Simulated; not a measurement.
# How long does r²SCAN take for LiSiNH2Te?

LiSiNH2Te (SMILES [TeH][Si]1=[NH+][Li-]1) has 6 atoms, and is taken here as neutral and with spin multiplicity 1. A run at the r²SCAN-D4/def2-SVP level (77 basis functions) finished in 2.3 s, on 1 thread of an Arm Neoverse V2. Every run below took under ten seconds.

Neighbour distances include: Si–Te 2.54 Å, Si–N 1.68 Å, Li–Si 2.51 Å, Li–N 1.81 Å. Single points, run with an electronic-structure code. Each one ran with 1 thread of an Arm Neoverse V2.
- r²SCAN-D4 (def2-SVP, 77 functions; no search from other starts; core potential): 2.3 s; energy −620.93345 hartree
- HF (STO-3G, 48 functions): 0.40 s; energy −6895.01735 hartree

No cost ratio is given, since the runs differ in settings.

The r²SCAN-D4/def2-SVP run was launched with `dft run input.yaml --threads 1 --pin off --max-ram 2610MiB --events-out events.jsonl --progress --plain --runs-dir runs`.

Each time is the wall time of a single run on a host shared with other jobs, which makes it rough. The program was a development build of December 2026, and later builds may differ in speed. Unless noted, its times include a search for a lower state from other starts. The results hold for the settings shown, and need not be converged.
